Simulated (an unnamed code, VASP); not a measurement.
# The cost of calculations on CsCu2Cl3

The system is a crystal of composition CsCu2Cl3. A relaxation of cell and atoms at the r²SCAN+rVV10 level (6 atoms, 4×4×6 k mesh) finished in 6.2 min in the unnamed code, on 2 threads of an Intel Xeon at 2.5 GHz (Skylake/Cascade Lake).

Starting cell: 6 atoms, space group Cmmm, edges of 7.169, 7.169 and 4.957 Å, angles of 90°, 90° and 133.5°, 30.80 Å³ per atom. Relaxation of cell and atoms, run with the unnamed code. Settings: plane waves to 500 eV with PAW; a 4×4×6 k mesh; no spin polarisation. r²SCAN+rVV10 took 6.2 min on 2 threads of an Intel Xeon at 2.5 GHz (Skylake/Cascade Lake). Result: relaxed volume 29.64 Å³/atom, gap 1.66 eV.

The cell is the same as at the start above. Single point with forces, stress and fields on a grid, computed with VASP 6.6.1. Settings: plane waves to 600 eV with PAW (Cl, Cs_sv, Cu); a 4×4×6 k mesh; no spin polarisation; PBEsol. Result: gap 1.48 eV, pressure 0.1 GPa, largest force 0.018 eV/Å.

The r²SCAN+rVV10 run was launched with `dft run input.yaml --threads 2 --pin off --max-ram 2211MiB --backend cpu --events-out ev --progress --plain --runs-dir out`.

Each time is the wall time of a single run on a host shared with other jobs, which makes it rough. The unnamed code was a development build of December 2026, and later builds may differ in speed. Gaps are read on the k mesh, which can miss the band edges. The results hold for the settings shown, and need not be converged.
